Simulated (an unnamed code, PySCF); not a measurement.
# CH5GaS: results and run times by method

CH5GaS has 8 atoms, and is taken here as neutral and with spin multiplicity 1. A run at the CCSD(T)/def2-TZVPP level (191 basis functions) needed 39 s in the unnamed code, on 4 threads of an Arm Neoverse V2, building on an earlier run.

Neighbour distances: Ga–S 2.18 Å, C–S 1.82 Å, Ga–H 1.56 to 1.57 Å, C–H 1.09 Å. Single points, computed with the unnamed code. Settings: no search from other starts. Each one ran with 4 threads of an Arm Neoverse V2.

| Method | Basis | Energy (hartree) | Correlation energy (hartree) | HOMO–LUMO gap (eV) | Wall time | Notes |
| --- | --- | --- | --- | --- | --- | --- |
| BLYP-D4 | def2-TZVP (146 functions) | −2364.25232 | – | 3.82 | 1.1 s | started from an earlier run |
| PBE-D4 | def2-TZVP (146 functions) | −2363.68211 | – | 3.90 | 1.1 s | started from an earlier run |
| B97M-V | def2-TZVP (146 functions) | −2363.73662 | – | 4.28 | 4.6 s | started from an earlier run |
| r²SCAN-D4 | def2-TZVP (146 functions) | −2364.13969 | – | 4.39 | 2.5 s | started from an earlier run |
| HF | 6-31G (59 functions) | −2361.17136 | – | 10.80 | 0.30 s |  |
| B3LYP-D4 | def2-TZVP (146 functions) | −2364.28682 | – | 5.30 | 1.5 s | started from an earlier run |
| CAM-B3LYP-D4 | def2-TZVP (146 functions) | −2364.31004 | – | 7.93 | 1.6 s | started from an earlier run |
| PBE0-D4 | def2-TZVP (146 functions) | −2363.76348 | – | 5.77 | 1.4 s | started from an earlier run |
| B2PLYP | def2-TZVP (146 functions) | −2363.66244 | – | – | 2.5 s | 15 frozen orbitals; started from an earlier run |
| MP2 | def2-TZVP (146 functions) | −2362.17302 | −0.56993 | – | 1.1 s | 15 frozen orbitals; started from an earlier run |
| RPA@PBE | def2-TZVP (146 functions) | −2362.50206 | −0.95375 | – | 2.1 s | 15 frozen orbitals; started from an earlier run |
| CCSD(T) | def2-TZVPP (191 functions) | −2362.25179 | −0.64730 | – | 39 s | 15 frozen orbitals; started from an earlier run |

No ratio to PBE-D4/def2-TZVP is drawn for the higher levels, because of different settings or a start from an earlier run.

Another geometry was used too. Neighbour distances: Ga–S 2.22 Å, C–S 1.84 Å, Ga–H 1.57 to 1.58 Å, C–H 1.09 to 1.10 Å. Single point, computed with PySCF 2.14.0. Settings: pcseg-2 (177 functions), G₀W₀@SVWN5. Result: HOMO–LUMO gap 8.75 eV.

The GW gap is that between quasiparticle levels.

The CCSD(T)/def2-TZVPP run was launched with `dft run in.yaml --threads 4 --pin off --events-out ev --progress --plain --max-ram 3916MiB`.

Each time is the wall time of a single run on a host shared with other jobs, which makes it rough. The unnamed code was a development build of December 2026, and later builds may differ in speed. Results belong to these settings; their convergence is not shown here.
